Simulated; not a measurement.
# The cost of calculations on LiSi2H2O

LiSi2H2O has 6 atoms, and is taken here as neutral and with spin multiplicity 2. A run at the CCSD(T)/def2-TZVPP level (162 basis functions) finished in 1.8 min, on 2 threads of an Arm Neoverse V2.

Neighbour distances include: Si–Si 2.23 Å, Si–O 1.76 Å, Li–Si 2.52 to 2.53 Å, Li–O 1.81 Å. Single points, run with an electronic-structure code. Settings: def2-TZVPP (162 functions); unrestricted. Each one ran with 2 threads of an Arm Neoverse V2.

| Method | Energy (hartree) | Correlation energy (hartree) | Wall time | Notes |
| --- | --- | --- | --- | --- |
| PBE-D4 | −662.59000 | – | 5.5 s |  |
| r²SCAN-D4 | −662.88488 | – | 17 s |  |
| B3LYP-D4 | −663.03298 | – | 9.5 s |  |
| PBE0-D4 | −662.63889 | – | 9.5 s |  |
| ωB97M-V | −662.90162 | – | 52 s |  |
| CCSD(T) | −661.93382 | −0.55369 | 1.8 min | 11 frozen orbitals |

No ratio to PBE-D4 is drawn for the higher levels, because of different settings or searches for a lower state. ⟨S²⟩ of the unrestricted determinant reaches 1.04, against 0.75 for a pure spin state. The T1 diagnostic reaches 0.059, so coupled cluster is less dependable here than usual.

The CCSD(T) run was launched with `dft run in.yaml --threads 2 --pin off --events-out ev --progress --plain --max-ram 4352MiB`.

Times are wall-clock times, each measured once on a host shared with other jobs, which makes it rough. The program was a development build of December 2026, and later builds may differ in speed. Unless noted, its times include a search for a lower state from other starts. Results belong to these settings; their convergence is not shown here.
